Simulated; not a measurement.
Timings for Si2HOF2: HF and r²SCAN

Si2HOF2 (SMILES [O-][SiH]=[Si](F)F) has 6 atoms, and is taken here with a charge of −1 and with spin multiplicity 1. A run at the r²SCAN-D4/def2-SVPD level (125 basis functions) needed 1.5 s, on 2 threads of an Intel Xeon 6975P-C (Granite Rapids).

Neighbour distances: Si–Si 2.22 Å, Si–F 1.68 to 1.69 Å, Si–O 1.53 Å, Si–H 1.54 Å. Single points, run with an electronic-structure code. Hardware for each run: 2 threads of an Intel Xeon 6975P-C (Granite Rapids).

Method     Basis                      Energy (hartree)  HOMO–LUMO gap (eV)  Wall time  Notes
r²SCAN-D4  def2-SVPD (125 functions)  −854.10259        2.02                1.5 s      no search from other starts
HF         STO-3G (34 functions)      −841.50671        –                   0.12 s

No ratio is drawn from the two times, since the runs differ in settings.

The r²SCAN-D4/def2-SVPD run was launched with:
    dft run input.yaml --threads 2 --pin off --max-ram 4350MiB --events-out events.jsonl --progress --plain --runs-dir runs

Each time is the wall time of a single run on a host shared with other jobs, which makes it rough. The times of the program are those of a development build of December 2026. Unless noted, its times include a search for a lower state from other starts. The results hold for the settings shown, and need not be converged.
